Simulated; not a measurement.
# Timings for Mg2S2: B97M-V and B3LYP

Mg2S2 has 4 atoms, and is taken here with a charge of −2 and with spin multiplicity 1. A run at the B3LYP-D3(BJ)-ATM/aug-pcseg-2 level (156 basis functions) finished in 8.5 s, on 4 threads of an Intel Xeon Platinum 8488C (Sapphire Rapids). Every run below took under a minute.

Neighbour distances: Mg–S 2.36 Å, Mg–Mg 2.78 Å. Single point with forces, computed with an electronic-structure code. Settings: aug-pcseg-2 (156 functions). B3LYP-D3(BJ)-ATM took 8.5 s on 4 threads of an Intel Xeon Platinum 8488C (Sapphire Rapids). Result: energy −1196.79664 hartree.

Another geometry was used too. Neighbour distances: Mg–S 2.64 Å, Mg–Mg 3.11 Å. The geometry need not be a minimum. Single point with forces, computed with an electronic-structure code. Settings: def2-SVPD (96 functions); no search from other starts. B97M-V took 21 s on 4 threads of an Intel Xeon Platinum 8488C (Sapphire Rapids). Result: energy −1195.95501 hartree.

The B3LYP-D3(BJ)-ATM/aug-pcseg-2 run was launched with `dft run in.yaml --threads 4 --pin off --events-out ev --progress --plain --max-ram 3916MiB`.

Times are wall-clock times, each measured once on a shared host, where other jobs can slow it. The program was a development build of December 2026, and later builds may differ in speed. Unless noted, its times include a search for a lower state from other starts. Results belong to these settings; their convergence is not shown here.
